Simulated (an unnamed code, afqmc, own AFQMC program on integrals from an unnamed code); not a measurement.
Timings for YSi: PBE, CCSDT(Q) and more

YSi has 2 atoms, and is taken here as neutral and with spin multiplicity 2. A run at the CCSDT(Q)/def2-TZVP level (77 basis functions) finished in 1.7 min in the unnamed code, on one NVIDIA H100 GPU and 1 thread of an AMD EPYC 7R13 (Zen 3). Every run below took under ten minutes.

Neighbour distances: Y–Si 2.65 Å. Single points, run with the unnamed code. Settings: def2-TZVPP (98 functions); unrestricted; core potential.

Method   Energy (hartree)  Correlation energy (hartree)  Wall time  Hardware                                            Notes
PBE      −327.54123        –                             19 s       1 × NVIDIA H100 + 2 threads, AMD EPYC 7R13 (Zen 3)
r²SCAN   −327.66459        –                             36 s       1 × NVIDIA H100 + 2 threads, AMD EPYC 7R13 (Zen 3)
HF       −326.72010        –                             31 s       1 thread, AMD EPYC 7R13 (Zen 3)
B3LYP    −327.71150        –                             20 s       1 × NVIDIA H100 + 2 threads, AMD EPYC 7R13 (Zen 3)
PBE0     −327.54581        –                             10 s       1 × NVIDIA H100 + 2 threads, AMD EPYC 7R13 (Zen 3)
ωB97M-V  −327.57060        –                             25 s       1 × NVIDIA H100 + 2 threads, AMD EPYC 7R13 (Zen 3)
B2PLYP   −327.41288        –                             17 s       1 × NVIDIA H100 + 2 threads, AMD EPYC 7R13 (Zen 3)  9 frozen orbitals
RPA@PBE  −326.96221        −0.29284                      23 s       1 × NVIDIA H100 + 2 threads, AMD EPYC 7R13 (Zen 3)  9 frozen orbitals

No ratio to PBE is drawn for the higher levels, because of searches for a lower state. ⟨S²⟩ of the unrestricted determinant reaches 2.45, against 0.75 for a pure spin state.

The geometry is the same as above. Single points, run with afqmc (an in-house AFQMC program). Settings: def2-SVP (49 functions); restricted open-shell; 7 correlated electrons; integrals made beforehand.

Method    Energy (hartree)  Hardware                                            Notes
AFQMC/HF  −326.71257        1 thread, Arm Neoverse N1                           phaseless, with the HF trial state; statistical error 1.91 millihartree
AFQMC/HF  −326.71738        1 × NVIDIA H100 + 2 threads, AMD EPYC 7R13 (Zen 3)  phaseless, with the HF trial state; statistical error 1.14 millihartree

Another geometry was used too. No bond of normal length joins Y and Si, which come within 7.02 Å. The geometry need not be a minimum. Single points, run with the unnamed code. Settings: def2-TZVP (77 functions); unrestricted; core potential.

Method    Energy (hartree)  Correlation energy (hartree)  Wall time  Hardware                                           Notes
PBE       −327.44540        –                             61 s       1 thread, AMD EPYC 7R13 (Zen 3)
CCSDT(Q)  −326.78850        −0.11827                      1.7 min    1 × NVIDIA H100 + 1 thread, AMD EPYC 7R13 (Zen 3)  9 frozen orbitals

No cost ratio is given, since the runs differ in hardware. ⟨S²⟩ of the unrestricted determinant reaches 1.95, against 0.75 for a pure spin state. A busy host probably lengthened the runs of PBE and CCSDT(Q).

The CCSDT(Q)/def2-TZVP run was launched with:
    dft run in.yaml --threads 1 --pin off --events-out ev --progress --plain --max-ram 16896MiB --backend cuda --devices 0, --max-vram 18GiB

Times are wall-clock times, each measured once on a host shared with other jobs, which makes it rough. Other jobs may have used the GPU too. The times of the unnamed code are those of a development build of December 2026. Unless noted, its times include a search for a lower state from other starts. The results hold for the settings shown, and need not be converged.
